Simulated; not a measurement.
# Y2Sc at 2 levels of theory: results, times and hardware

The system is a crystal of composition Y2Sc. A run at the r²SCAN level (12 atoms, 12×12×1 k mesh) took 97 s, on 1 thread of an Arm Neoverse V2.

Cell: 12 atoms, space group P-3m1, edges of 3.545, 3.545 and 33.090 Å, angles of 90°, 90° and 120°, 30.00 Å³ per atom. Single points with forces and stress, computed with an electronic-structure code. Settings: no spin polarisation. Hardware for each run: 1 thread of an Arm Neoverse V2.

| Method | Basis | k mesh | Gap (eV) | Pressure (GPa) | Largest force (eV/Å) | Wall time |
| --- | --- | --- | --- | --- | --- | --- |
| PBE | PAW, 420 eV | 6×6×1 | none | 0.0 | 0.028 | 12 s |
| r²SCAN | PAW, 500 eV | 12×12×1 | none | 0.7 | 0.009 | 97 s |

No cost ratio is given, since the runs differ in settings.

The r²SCAN run was launched with `dft run input.yaml --threads 1 --pin off --max-ram 2560MiB --backend cpu --events-out ev --progress --plain --runs-dir out`.

Each time is the wall time of a single run on a host shared with other jobs, which makes it rough. The program was a development build of December 2026, and later builds may differ in speed. The results hold for the settings shown, and need not be converged.
